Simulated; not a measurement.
# H3TeSO: results and run times by method

H3TeSO has 6 atoms, and is taken here with a charge of +1 and with spin multiplicity 1. A run at the CCSD(T)/def2-TZVPP level (165 basis functions) needed 42 s, on 2 threads of an Arm Neoverse V2. Every run below took under a minute.

Neighbour distances: Te–O 2.06 Å, S–O 1.55 Å, Te–H 1.66 Å, S–H 1.36 to 1.37 Å. Single points, run with an electronic-structure code. Settings: def2-TZVPP (165 functions); core potential. Each run used 2 threads of an Arm Neoverse V2.

| Method | Energy (hartree) | Correlation energy (hartree) | HOMO–LUMO gap (eV) | Wall time | Notes |
| --- | --- | --- | --- | --- | --- |
| PBE-D4 | −742.69948 | – | – | 1.7 s |  |
| r²SCAN-D4 | −742.98787 | – | – | 2.9 s |  |
| B3LYP-D4 | −743.06491 | – | – | 2.0 s |  |
| PBE0-D4 | −742.74159 | – | 3.45 | 1.9 s |  |
| ωB97M-V | −742.87012 | – | – | 7.5 s |  |
| CCSD(T) | −741.76615 | −0.90245 | – | 42 s | 10 frozen orbitals |

On like hardware and at like settings, r²SCAN-D4 took about 1.7 times as long as PBE-D4, ωB97M-V about 4.4 times and CCSD(T) about 25 times.

The CCSD(T) run was launched with `dft run in.yaml --threads 2 --pin off --events-out ev --progress --plain --max-ram 4352MiB`.

Each time is the wall time of a single run on a host shared with other jobs, which makes it rough. The program was a development build of December 2026, and later builds may differ in speed. Unless noted, its times include a search for a lower state from other starts. Results belong to these settings; their convergence is not shown here.
